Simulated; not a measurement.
# How long does r²SCAN take for ScAl7N8?

The system is a periodic cell of composition ScAl7N8. A relaxation of cell and atoms at the r²SCAN level (32 atoms, 4×4×3 k mesh) needed 72 s, on 8 threads of an Arm Neoverse V2. Every run below took under five minutes.

Starting cell: 32 atoms, space group P3m1, edges of 6.385, 6.385 and 10.100 Å, angles of 90°, 90° and 120°, 11.14 Å³ per atom. Relaxations of cell and atoms, run with an electronic-structure code. Settings: a 4×4×3 k mesh; no spin polarisation. Each run used 8 threads of an Arm Neoverse V2.

| Method | Basis | Relaxed volume (Å³/atom) | Gap (eV) | Wall time |
| --- | --- | --- | --- | --- |
| LDA | PAW, 420 eV | 10.62 | 4.22 | 40 s |
| PBEsol | PAW, 420 eV | 10.88 | 3.93 | 35 s |
| r²SCAN | PAW, 500 eV | 10.86 | 4.65 | 72 s |

No ratio to LDA is drawn for r²SCAN, since the runs differ in settings.

The r²SCAN run was launched with `dft run input.yaml --threads 8 --pin off --max-ram 20480MiB --backend cpu --events-out ev --progress --plain --runs-dir out`.

Each time is the wall time of a single run on a shared host, where other jobs can slow it. The times of the program are those of a development build of December 2026. Gaps are read on the k mesh, which can miss the band edges. The results hold for the settings shown, and need not be converged.
